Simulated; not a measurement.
# What LDA and PBE0 cost for MoH3O4Cl

MoH3O4Cl (SMILES [O]=[Mo]([OH])([OH])([OH])[Cl]) has 9 atoms, and is taken here as neutral and with spin multiplicity 3, which need not be its ground state. A run at the PBE0/def2-SVPD level (177 basis functions) took 24 s, on 2 threads of an Arm Neoverse V2. Every run below took under a minute.

Neighbour distances: Mo–Cl 2.44 Å, Mo–O 1.65 to 1.86 Å, O–H 0.97 Å. Single point, run with an electronic-structure code. Settings: def2-SVPD (177 functions); unrestricted; core potential. PBE0 took 24 s on 2 threads of an Arm Neoverse V2. Result: energy −830.32019 hartree.

Another geometry was used too. Neighbour distances: Mo–Cl 2.42 Å, Mo–O 1.67 to 1.86 Å, O–H 0.96 to 0.97 Å. Single point with forces, run with an electronic-structure code. Settings: def2-TZVPD (273 functions); unrestricted; core potential. LDA took 35 s on 4 threads of an Intel Xeon 6975P-C (Granite Rapids). Result: energy −827.59773 hartree, dipole 0.72 D.

The PBE0/def2-SVPD run was launched with `dft run input.yaml --threads 2 --pin off --max-ram 5220MiB --events-out events.jsonl --progress --plain --runs-dir runs`.

Each time is the wall time of a single run on a host shared with other jobs, which makes it rough. The program was a development build of December 2026, and later builds may differ in speed. Unless noted, its times include a search for a lower state from other starts. The results hold for the settings shown, and need not be converged.
